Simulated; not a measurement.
# What PBE and CCSD(T) cost for Rb5

Rb5 has 5 atoms, and is taken here with a charge of +1 and with spin multiplicity 1. A run at the CCSD(T)/def2-TZVPP level (200 basis functions) took 4.4 min, on 4 threads of an Arm Neoverse V1, building on an earlier run. Every run below took under five minutes.

Neighbour distances: Rb–Rb 4.63 to 5.12 Å. Single points, computed with an electronic-structure code. Settings: no search from other starts; core potential; started from an earlier run. Each one ran with 4 threads of an Arm Neoverse V1.

| Method | Basis | Energy (hartree) | Correlation energy (hartree) | HOMO–LUMO gap (eV) | Wall time | Notes |
| --- | --- | --- | --- | --- | --- | --- |
| BLYP | def2-TZVP (165 functions) | −120.20022 | – | 0.69 | 4.4 s |  |
| PBE | def2-TZVP (165 functions) | −120.35960 | – | 0.72 | 4.2 s | also forces |
| B97M-V | def2-TZVP (165 functions) | −120.46085 | – | 0.64 | 20 s |  |
| r²SCAN | def2-TZVP (165 functions) | −120.41701 | – | 0.80 | 7.0 s |  |
| PBE0 | def2-TZVP (165 functions) | −120.35362 | – | 1.42 | 4.9 s |  |
| ωB97M-V | def2-TZVP (165 functions) | −120.06096 | – | 3.19 | 19 s |  |
| MP2 | def2-TZVP (165 functions) | −119.29191 | −0.37685 | – | 2.1 s | no frozen orbitals |
| CCSD(T) | def2-TZVPP (200 functions) | −119.49605 | −0.58097 | – | 4.4 min | no frozen orbitals |

No ratio to PBE/def2-TZVP is drawn for the higher levels, since the runs differ in settings.

The CCSD(T)/def2-TZVPP run was launched with `dft run in.yaml --threads 4 --pin off --events-out ev --progress --plain --max-ram 4787MiB`.

Times are wall-clock times, each measured once on a host shared with other jobs, which makes it rough. The program was a development build of December 2026, and later builds may differ in speed. The results hold for the settings shown, and need not be converged.
